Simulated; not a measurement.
# How long does CCSD(T) take for CH3ClSi2?

CH3ClSi2 has 7 atoms, and is taken here as neutral and with spin multiplicity 1. A run at the CCSD(T)/def2-TZVPP level (199 basis functions) finished in 46 s, on 2 threads of an Intel Xeon Platinum 8259CL (Cascade Lake). Every run below took under a minute.

Neighbour distances: Si–Cl 2.03 Å, Si–C 1.66 to 1.67 Å, Si–H 1.47 to 1.48 Å. Single points, run with an electronic-structure code. Settings: def2-TZVPP (199 functions). Each one ran with 2 threads of an Intel Xeon Platinum 8259CL (Cascade Lake).
- PBE-D4: 3.1 s; energy −1078.55006 hartree
- r²SCAN-D4: 5.5 s; energy −1078.97634 hartree
- B3LYP-D4: 3.7 s; energy −1079.15117 hartree
- PBE0-D4: 5.0 s; energy −1078.63925 hartree, HOMO–LUMO gap 4.84 eV
- ωB97M-V: 12 s; energy −1078.99760 hartree
- CCSD(T) (16 frozen orbitals): 46 s; energy −1077.60894 hartree, correlation energy −0.64937 hartree

On like hardware and at like settings, r²SCAN-D4 took about 1.8 times as long as PBE-D4, ωB97M-V about 3.8 times and CCSD(T) about 15 times.

The CCSD(T) run was launched with `dft run in.yaml --threads 2 --pin off --events-out ev --progress --plain --max-ram 4352MiB`.

Each time is the wall time of a single run on a host shared with other jobs, which makes it rough. The program was a development build of December 2026, and later builds may differ in speed. Unless noted, its times include a search for a lower state from other starts. The results hold for the settings shown, and need not be converged.
